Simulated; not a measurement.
# C3H9FTi: results and run times by method

C3H9FTi (SMILES [CH3][Ti]([CH3])([CH3])[F]) has 14 atoms, and is taken here as neutral and with spin multiplicity 1. A run at the CCSD(T)/def2-TZVPP level (314 basis functions) finished in 7.6 min, on 8 threads of an Arm Neoverse V1. Every run below took under ten minutes.

Neighbour distances: Ti–F 1.76 Å, Ti–C 2.06 Å, C–H 1.09 to 1.10 Å. Single points, run with an electronic-structure code. Settings: def2-TZVPP (314 functions).

| Method | Energy (hartree) | Correlation energy (hartree) | HOMO–LUMO gap (eV) | Dipole (D) | Wall time | Hardware | Notes |
| --- | --- | --- | --- | --- | --- | --- | --- |
| LDA | −1065.37531 | – | 3.38 | – | 1.6 s | 8 threads, Arm Neoverse V1 |  |
| revPBE-D4 | −1069.06591 | – | 3.59 | – | 3.2 s | 8 threads, Arm Neoverse V1 |  |
| B97M-V | −1068.95790 | – | 4.25 | – | 9.5 s | 8 threads, Arm Neoverse V1 |  |
| r²SCAN-D4 | −1069.06280 | – | 4.08 | 1.43 | 5.5 s | 8 threads, Arm Neoverse V1 | also forces |
| HSE06-D4 | −1068.72917 | – | 5.43 | – | 3.6 s | 8 threads, Arm Neoverse V1 |  |
| PBE0-D4 | −1068.74996 | – | 6.23 | – | 3.3 s | 8 threads, Arm Neoverse V1 |  |
| ωB97X-V | −1068.99700 | – | 11.07 | – | 8.5 s | 8 threads, Arm Neoverse V1 |  |
| PBE-QIDH | −1068.59480 | – | – | – | 7.0 s | 8 threads, Arm Neoverse V1 | 9 frozen orbitals |
| MP2 | −1068.04730 | −1.22945 | – | – | 13 s | 4 threads, Arm Neoverse V1 | 9 frozen orbitals |
| RPA@PBE | −1068.71170 | −1.99397 | – | – | 7.0 s | 8 threads, Arm Neoverse V1 | 9 frozen orbitals |
| CCSD(T) | −1068.14740 | −1.32954 | – | – | 7.6 min | 8 threads, Arm Neoverse V1 | 9 frozen orbitals |

With matching settings and hardware, PBE-QIDH took about 4.5 times as long as LDA, RPA@PBE about 4.5 times and CCSD(T) about 290 times. No ratio to LDA is drawn for r²SCAN-D4 or MP2, since the runs differ in hardware or settings. MP2 gives 92 % of the correlation energy of CCSD(T).

The CCSD(T) run was launched with `dft run in.yaml --threads 8 --pin off --events-out ev --progress --plain --max-ram 18278MiB`.

Each time is the wall time of a single run on a host shared with other jobs, which makes it rough. The times of the program are those of a development build of December 2026. Unless noted, its times include a search for a lower state from other starts. Results belong to these settings; their convergence is not shown here.
